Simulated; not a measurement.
# How long does r²SCAN take for HfTaC2?

The system is a crystal of composition HfTaC2. A relaxation of cell and atoms at the r²SCAN level (4 atoms, 18×18×18 k mesh) took 5.3 min, on 1 thread of an Arm Neoverse V2. Every run below took under ten minutes.

Starting cell: 4 atoms, space group R-3m, edges of 5.575 Å, angles of 33.4°, 11.71 Å³ per atom. Relaxations of cell and atoms, computed with an electronic-structure code. Settings: an 18×18×18 k mesh; no spin polarisation.
- PBE (plane waves to 420 eV with PAW): 4.1 min on 1 thread of an Arm Neoverse V1; relaxed volume 11.82 Å³/atom, no gap
- r²SCAN (plane waves to 500 eV with PAW): 5.3 min on 1 thread of an Arm Neoverse V2; relaxed volume 11.72 Å³/atom, no gap

No ratio is drawn from the two times, since the runs differ in hardware and settings.

The r²SCAN run was launched with `dft run input.yaml --threads 1 --pin off --max-ram 2560MiB --backend cpu --events-out ev --progress --plain --runs-dir out`.

Each time is the wall time of a single run on a host shared with other jobs, which makes it rough. The times of the program are those of a development build of December 2026. The results hold for the settings shown, and need not be converged.
